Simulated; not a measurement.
# The cost of calculations on GeSi2H2S

GeSi2H2S (SMILES [SiH2]=[Ge]=[Si]=S) has 6 atoms, and is taken here as neutral and with spin multiplicity 1. A run at the r²SCAN-D4/def2-SVP level (96 basis functions) finished in 5.1 s, on 1 thread of an Intel Xeon at 2.5 GHz (Skylake/Cascade Lake). Every run below took under ten seconds.

Neighbour distances: Ge–Si 2.27 to 2.28 Å, Si–S 2.00 Å, Si–H 1.47 Å. Single points, run with an electronic-structure code. Each one ran with 1 thread of an Intel Xeon at 2.5 GHz (Skylake/Cascade Lake).

| Method | Basis | Energy (hartree) | Wall time | Notes |
| --- | --- | --- | --- | --- |
| r²SCAN-D4 | def2-SVP (96 functions) | −3054.72033 | 5.1 s | no search from other starts |
| HF | STO-3G (47 functions) | −3017.14853 | 3.3 s |  |

No cost ratio is given, since the runs differ in settings. A busy host probably lengthened the run of HF/STO-3G.

The r²SCAN-D4/def2-SVP run was launched with `dft run input.yaml --threads 1 --pin off --max-ram 2610MiB --events-out events.jsonl --progress --plain --runs-dir runs`.

Times are wall-clock times, each measured once on a shared host, where other jobs can slow it. The program was a development build of December 2026, and later builds may differ in speed. Unless noted, its times include a search for a lower state from other starts. The results hold for the settings shown, and need not be converged.
